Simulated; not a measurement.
# Timings for H2SeCl: PBE, CCSD(T) and more

H2SeCl has 4 atoms, and is taken here with a charge of −1 and with spin multiplicity 1. A run at the CCSD(T)/def2-TZVPPD level (142 basis functions) needed 6.5 s, on 2 threads of an Arm Neoverse V2. Every run below took under ten seconds.

Neighbour distances: Se–H 1.47 to 1.67 Å, Cl–H 1.53 Å. Single points, run with an electronic-structure code. Settings: def2-TZVPPD (142 functions). Hardware for each run: 2 threads of an Arm Neoverse V2.

| Method | Energy (hartree) | Correlation energy (hartree) | HOMO–LUMO gap (eV) | Wall time | Notes |
| --- | --- | --- | --- | --- | --- |
| PBE-D4 | −2862.50698 | – | – | 1.0 s |  |
| r²SCAN-D4 | −2863.01287 | – | – | 2.4 s |  |
| B3LYP-D4 | −2863.11567 | – | – | 1.6 s |  |
| PBE0-D4 | −2862.61842 | – | 5.39 | 1.4 s |  |
| ωB97M-V | −2862.88306 | – | – | 4.8 s |  |
| CCSD(T) | −2861.12822 | −0.55775 | – | 6.5 s | 14 frozen orbitals |

At the same numerical settings on the same kind of machine, r²SCAN-D4 took about 2.4 times as long as PBE-D4, ωB97M-V about 4.8 times and CCSD(T) about 6.5 times.

The CCSD(T) run was launched with `dft run in.yaml --threads 2 --pin off --events-out ev --progress --plain --max-ram 5222MiB`.

Each time is the wall time of a single run on a shared host, where other jobs can slow it. The program was a development build of December 2026, and later builds may differ in speed. Unless noted, its times include a search for a lower state from other starts. Results belong to these settings; their convergence is not shown here.
